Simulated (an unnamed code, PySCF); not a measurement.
# C3H11GeN: results and run times by method

C3H11GeN (SMILES CC[CH2][GeH2][NH2]) has 16 atoms, and is taken here as neutral and with spin multiplicity 1. A run at the CCSD(T)/def2-SVP level (143 basis functions) finished in 31 s in the unnamed code, on 4 threads of an Arm Neoverse V1.

Neighbour distances include: Ge–N 1.84 Å, Ge–C 1.96 Å, C–C 1.52 to 1.53 Å, Ge–H 1.54 to 1.56 Å. Single points, run with the unnamed code. Each one ran with 4 threads of an Arm Neoverse V1.
- MP2 (def2-TZVPP, 326 functions; 13 frozen orbitals): 8.4 s; energy −2250.92033 hartree, correlation energy −1.01584 hartree
- CCSD(T) (def2-SVP, 143 functions; 13 frozen orbitals): 31 s; energy −2250.37356 hartree, correlation energy −0.93136 hartree

No cost ratio is given, since the runs differ in settings.

Another geometry was used too. Neighbour distances include: Ge–N 1.82 Å, Ge–C 1.99 Å, C–C 1.52 Å, Ge–H 1.50 Å. TDDFT calculation with polarisability and fields on a grid, computed with PySCF 2.14.0 (with in-house routines). Settings: def2-SVPD (206 functions); density fitting; PBE0 (6 singlets and 2 triplets). Result: lowest singlet excitation 6.03 eV, HOMO–LUMO gap 7.35 eV.

Another geometry was used too. Neighbour distances include: Ge–N 1.82 Å, Ge–C 1.98 Å, C–C 1.52 Å, Ge–H 1.50 to 1.52 Å. Single point, run with the unnamed code. Settings: def2-SVP (143 functions); no search from other starts. r²SCAN-D4 took 2.0 s on 4 threads of an Arm Neoverse V1. Result: energy −2252.19535 hartree.

The CCSD(T)/def2-SVP run was launched with `dft run input.yaml --threads 4 --pin off --max-ram 7830MiB --events-out events.jsonl --progress --plain --runs-dir runs`.

Each time is the wall time of a single run on a shared host, where other jobs can slow it. The unnamed code was a development build of December 2026, and later builds may differ in speed. Unless noted, its times include a search for a lower state from other starts. The results hold for the settings shown, and need not be converged.
